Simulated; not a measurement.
# What PBE and PBE0 cost for Tl3

Tl3 has 3 atoms, and is taken here with a charge of +1 and with spin multiplicity 3, which need not be its ground state. A run at the PBE0-D4/def2-TZVP level (150 basis functions) needed 17 s, on 4 threads of an Arm Neoverse V2. Every run below took under a minute.

Neighbour distances: Tl–Tl 3.15 to 3.62 Å. Single points, computed with an electronic-structure code. Settings: def2-TZVP (150 functions); unrestricted; no search from other starts; core potential. Hardware for each run: 4 threads of an Arm Neoverse V2.
- PBE-D4 (started from an earlier run): 7.0 s; energy −517.50537 hartree
- r²SCAN-D4 (started from an earlier run): 17 s; energy −517.62583 hartree
- PBE0-D4: 17 s; energy −517.38736 hartree

No ratio to PBE-D4 is drawn for r²SCAN-D4 or PBE0-D4, because of different settings or a start from an earlier run.

The PBE0-D4 run was launched with `dft run in.yaml --threads 4 --pin off --events-out ev --progress --plain --max-ram 3916MiB`.

Each time is the wall time of a single run on a host shared with other jobs, which makes it rough. The program was a development build of December 2026, and later builds may differ in speed. Results belong to these settings; their convergence is not shown here.
